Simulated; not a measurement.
# How long does PBE0 take for C3H11BO?

C3H11BO has 16 atoms, and is taken here as neutral and with spin multiplicity 1. A geometry optimisation at the PBE0-D4/6-31G* level (97 basis functions) finished in 42 s, on 2 threads of an Intel Xeon 6975P-C (Granite Rapids).

Neighbour distances at the start include: C–O 1.41 Å, B–C 1.57 to 1.59 Å, O–H 0.98 Å, C–H 1.09 to 1.10 Å. No bond of normal length joins C2H7B and CH4O, which come within 2.14 Å. Geometry optimisation, computed with an electronic-structure code. Settings: 6-31G* (97 functions). PBE0-D4 took 42 s on 2 threads of an Intel Xeon 6975P-C (Granite Rapids). Result: energy −220.73319 hartree, dipole 4.15 D.

Neighbour distances at the start include: C–O 1.42 Å, B–C 1.57 Å, O–H 0.99 Å, C–H 1.11 to 1.12 Å. No bond of normal length joins C2H7B and CH4O, which come within 1.86 Å. Geometry optimisation, computed with an electronic-structure code. Settings: def2-SVP (125 functions). PBE-D4 took 26 s on 4 threads of an Arm Neoverse V2. Result: energy −220.54315 hartree, dipole 4.04 D.

The PBE0-D4/6-31G* run was launched with `dft run input.yaml --threads 2 --pin off --max-ram 3072MiB --backend cpu --events-out ev --progress --plain --runs-dir out`.

Times are wall-clock times, each measured once on a shared host, where other jobs can slow it. The times of the program are those of a development build of December 2026. Unless noted, its times include a search for a lower state from other starts. The results hold for the settings shown, and need not be converged.
